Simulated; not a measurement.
# C2H5O2: results and run times by method

C2H5O2 (SMILES [CH2]C(O)O) has 9 atoms, and is taken here as neutral and with spin multiplicity 2. A run at the r²SCAN-D4/def2-SVP level (81 basis functions) needed 2.2 s, on 2 threads of an Arm Neoverse V1.

Neighbour distances: C–O 1.40 Å, C–C 1.48 Å, O–H 0.97 Å, C–H 1.07 to 1.11 Å. Single points, run with an electronic-structure code. Settings: unrestricted. Each one ran with 2 threads of an Arm Neoverse V1.

| Method | Basis | Energy (hartree) | Wall time | Notes |
| --- | --- | --- | --- | --- |
| r²SCAN-D4 | def2-SVP (81 functions) | −229.29706 | 2.2 s | no search from other starts |
| HF | STO-3G (25 functions) | −225.31930 | 0.12 s |  |

No cost ratio is given, since the runs differ in settings.

The r²SCAN-D4/def2-SVP run was launched with `dft run input.yaml --threads 2 --pin off --max-ram 4350MiB --events-out events.jsonl --progress --plain --runs-dir runs`.

Each time is the wall time of a single run on a host shared with other jobs, which makes it rough. The times of the program are those of a development build of December 2026. Unless noted, its times include a search for a lower state from other starts. The results hold for the settings shown, and need not be converged.
